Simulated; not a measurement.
# How long does RPA@PBE take for B9As8H24?

B9As8H24 has 41 atoms, and is taken here with a charge of −1 and with spin multiplicity 1. A run at the RPA@PBE/def2-SVP level (502 basis functions) finished in 18 s, on one NVIDIA H100 GPU and 2 threads of an AMD EPYC 7R13 (Zen 3), building on an earlier run. Every run below took under a minute.

Neighbour distances: B–As 2.05 to 2.09 Å, As–H 1.51 to 1.52 Å, B–H 1.21 to 1.22 Å. Single points, run with an electronic-structure code. Settings: no search from other starts. Hardware for each run: one NVIDIA H100 GPU and 2 threads of an AMD EPYC 7R13 (Zen 3).

| Method | Basis | Energy (hartree) | Correlation energy (hartree) | HOMO–LUMO gap (eV) | Wall time | Notes |
| --- | --- | --- | --- | --- | --- | --- |
| PBE-D4 | def2-SVP (502 functions) | −18119.99227 | – | 4.05 | 5.5 s | density fitting; started from an earlier run |
| B97M-V | def2-SVP (502 functions) | −18119.84081 | – | 4.42 | 10 s | density fitting; started from an earlier run |
| r²SCAN-D4 | def2-SVP (502 functions) | −18122.86094 | – | 4.48 | 8.5 s | density fitting; started from an earlier run; also forces |
| HF | STO-3G (213 functions) | −17908.12171 | – | 15.57 | 3.1 s |  |
| PBE0-D4 | def2-SVP (502 functions) | −18120.62321 | – | 5.87 | 5.5 s | density fitting; started from an earlier run |
| r²SCAN0-D4 | def2-SVP (502 functions) | −18122.76502 | – | 6.12 | 9.0 s | density fitting; started from an earlier run |
| MP2 | def2-SVP (502 functions) | −18110.37653 | −2.88545 | – | 14 s | 81 frozen orbitals; started from an earlier run |
| RPA@PBE | def2-SVP (502 functions) | −18111.77084 | −4.49259 | – | 18 s | 81 frozen orbitals; started from an earlier run |

No ratio to PBE-D4/def2-SVP is drawn for the higher levels, because of different settings or a start from an earlier run.

The RPA@PBE/def2-SVP run was launched with `dft run in.yaml --threads 2 --pin off --events-out ev --progress --plain --max-ram 22528MiB --backend cuda --devices 0, --max-vram 18GiB`.

Each time is the wall time of a single run on a shared host, where other jobs can slow it. Other jobs may have used the GPU too. The program was a development build of December 2026, and later builds may differ in speed. The results hold for the settings shown, and need not be converged.
